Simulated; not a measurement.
# The cost of calculations on C2H11BO2Si

C2H11BO2Si (SMILES C[BH2-][OH+][SiH](C)O) has 17 atoms, and is taken here as neutral and with spin multiplicity 1. A run at the CCSD(T)/def2-SVP level (143 basis functions) finished in 82 s, on 2 threads of an Arm Neoverse N1. Every run below took under five minutes.

Neighbour distances include: Si–O 1.64 to 1.73 Å, Si–C 1.85 Å, B–O 1.66 Å, B–C 1.60 Å. Single points, run with an electronic-structure code. Each one ran with 2 threads of an Arm Neoverse N1.

| Method | Basis | Energy (hartree) | Correlation energy (hartree) | Wall time | Notes |
| --- | --- | --- | --- | --- | --- |
| MP2 | def2-TZVPP (351 functions) | −546.79909 | −1.09483 | 26 s | 10 frozen orbitals |
| CCSD(T) | def2-SVP (143 functions) | −546.25407 | −0.96674 | 82 s | 10 frozen orbitals |

No cost ratio is given, since the runs differ in settings.

Another geometry was used too. Neighbour distances include: Si–O 1.61 to 1.67 Å, Si–C 1.89 Å, B–O 1.66 Å, B–C 1.61 Å. Single point, run with an electronic-structure code. Settings: def2-SVP (143 functions); no search from other starts. r²SCAN-D4 took 5.7 s on 2 threads of an Arm Neoverse N1. Result: energy −547.24736 hartree, HOMO–LUMO gap 6.79 eV.

The CCSD(T)/def2-SVP run was launched with `dft run input.yaml --threads 2 --pin off --max-ram 6090MiB --events-out events.jsonl --progress --plain --runs-dir runs`.

Each time is the wall time of a single run on a host shared with other jobs, which makes it rough. The program was a development build of December 2026, and later builds may differ in speed. Unless noted, its times include a search for a lower state from other starts. The results hold for the settings shown, and need not be converged.
